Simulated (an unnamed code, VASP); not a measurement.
# What r²SCAN cost for Al2SnS4

The system is a crystal of composition Al2SnS4. A relaxation of cell and atoms at the r²SCAN+rVV10 level (7 atoms, 4×4×4 k mesh) needed 29 s in the unnamed code, on 4 threads of an Arm Neoverse V1.

Starting cell: 7 atoms, space group P-42m, edges of 5.159, 5.159 and 6.623 Å, angles of 90°, 25.18 Å³ per atom. Relaxation of cell and atoms, run with the unnamed code. Settings: plane waves to 500 eV with PAW; a 4×4×4 k mesh; no spin polarisation. r²SCAN+rVV10 took 29 s on 4 threads of an Arm Neoverse V1. Result: relaxed volume 25.32 Å³/atom, gap 1.14 eV.

The cell is the same as at the start above. Single point with forces and stress, computed with VASP 6.6.1. Settings: plane waves to 500 eV with PAW (Al, S, Sn_d); a 4×4×4 k mesh; no spin polarisation; PBEsol with 1 MPI rank on an Intel Xeon. Result: gap 0.94 eV, pressure −0.1 GPa, largest force 0.006 eV/Å.

The r²SCAN+rVV10 run was launched with `dft run input.yaml --threads 4 --pin off --max-ram 4608MiB --backend cpu --events-out ev --progress --plain --runs-dir out`.

Times are wall-clock times, each measured once on a host shared with other jobs, which makes it rough. The unnamed code was a development build of December 2026, and later builds may differ in speed. Gaps are read on the k mesh, which can miss the band edges. The results hold for the settings shown, and need not be converged.
